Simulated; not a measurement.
What HF and r²SCAN cost for Al2H2O2Cl2F2

Al2H2O2Cl2F2 (SMILES [OH+]=[Al-]([Cl])[OH+][Al-]([F])([F])[Cl]) has 10 atoms, and is taken here as neutral and with spin multiplicity 1. A run at the r²SCAN-D4/def2-SVP level (138 basis functions) took 2.6 s, on 2 threads of an Intel Xeon Platinum 8488C (Sapphire Rapids).

Neighbour distances: Al–Cl 2.00 to 2.04 Å, Al–F 1.66 Å, Al–O 1.63 to 1.92 Å, O–H 0.94 to 0.96 Å. Single points, run with an electronic-structure code. Each run used 2 threads of an Intel Xeon Platinum 8488C (Sapphire Rapids).

Method     Basis                     Energy (hartree)  HOMO–LUMO gap (eV)  Wall time  Notes
r²SCAN-D4  def2-SVP (138 functions)  −1756.07219       6.08                2.6 s      no search from other starts
HF         STO-3G (58 functions)     −1732.50944       –                   0.40 s

No ratio is drawn from the two times, since the runs differ in settings.

The r²SCAN-D4/def2-SVP run was launched with:
    dft run input.yaml --threads 2 --pin off --max-ram 6090MiB --events-out events.jsonl --progress --plain --runs-dir runs

Times are wall-clock times, each measured once on a host shared with other jobs, which makes it rough. The program was a development build of December 2026, and later builds may differ in speed. Unless noted, its times include a search for a lower state from other starts. Results belong to these settings; their convergence is not shown here.
